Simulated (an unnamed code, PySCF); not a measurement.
# C4H9N: results and run times by method

C4H9N (SMILES CCCC=N) has 14 atoms, and is taken here as neutral and with spin multiplicity 1. A run at the CCSD(T)/def2-SVP level (115 basis functions) finished in 8.7 s in the unnamed code, on 4 threads of an Arm Neoverse V1.

Neighbour distances: C–N 1.27 Å, C–C 1.50 to 1.53 Å, N–H 1.03 Å, C–H 1.10 to 1.11 Å. Single points, run with the unnamed code. Each one ran with 4 threads of an Arm Neoverse V1.

| Method | Basis | Energy (hartree) | Correlation energy (hartree) | Wall time | Notes |
| --- | --- | --- | --- | --- | --- |
| MP2 | def2-TZVPP (281 functions) | −212.11711 | −0.89235 | 4.5 s | 5 frozen orbitals |
| CCSD(T) | def2-SVP (115 functions) | −211.80489 | −0.81641 | 8.7 s | 5 frozen orbitals |

No cost ratio is given, since the runs differ in settings.

Another geometry was used too. Neighbour distances: C–N 1.25 Å, C–C 1.50 to 1.53 Å, N–H 1.02 Å, C–H 1.09 Å. TDDFT calculation with polarisability and fields on a grid, run with PySCF 2.14.0 (with in-house routines). Settings: def2-SVPD (172 functions); density fitting; PBE0 (6 singlets and 2 triplets). Result: lowest singlet excitation 5.21 eV, HOMO–LUMO gap 7.23 eV.

Neighbour distances: C–N 1.25 Å, C–C 1.50 to 1.53 Å, N–H 1.02 Å, C–H 1.09 Å. Single point, run with the unnamed code. Settings: def2-SVP (115 functions); no search from other starts. r²SCAN-D4 took 1.3 s on 4 threads of an Arm Neoverse V1. Result: energy −212.28320 hartree.

The CCSD(T)/def2-SVP run was launched with `dft run input.yaml --threads 4 --pin off --max-ram 8700MiB --events-out events.jsonl --progress --plain --runs-dir runs`.

Times are wall-clock times, each measured once on a shared host, where other jobs can slow it. The times of the unnamed code are those of a development build of December 2026. Unless noted, its times include a search for a lower state from other starts. The results hold for the settings shown, and need not be converged.
